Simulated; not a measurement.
# SrO6I2: results and run times by method

The system is a crystal of composition SrO6I2. A run at the r²SCAN level (18 atoms, 4×4×2 k mesh) needed 2.4 min, on 1 thread of an Arm Neoverse V2.

Cell: 18 atoms, space group P2_1, edges of 6.197, 5.448 and 10.608 Å, angles of 90°, 90.6° and 90°, 19.89 Å³ per atom. Single points with forces, stress, populations and field gradients, run with an electronic-structure code. Settings: a 4×4×2 k mesh; no spin polarisation. Each run used 1 thread of an Arm Neoverse V2.

| Method | Basis | Gap (eV) | Pressure (GPa) | Largest force (eV/Å) | Wall time | Notes |
| --- | --- | --- | --- | --- | --- | --- |
| PBE | PAW, 420 eV | 3.87 | 0.2 | 0.125 | 86 s | also fields on a grid |
| r²SCAN | PAW, 500 eV | 4.25 | −3.1 | 0.785 | 2.4 min |  |

No cost ratio is given, since the runs differ in settings.

The r²SCAN run was launched with `dft run input.yaml --threads 1 --pin off --max-ram 2560MiB --backend cpu --events-out ev --progress --plain --runs-dir out`.

Each time is the wall time of a single run on a shared host, where other jobs can slow it. The times of the program are those of a development build of December 2026. Gaps are read on the k mesh, which can miss the band edges. The results hold for the settings shown, and need not be converged.
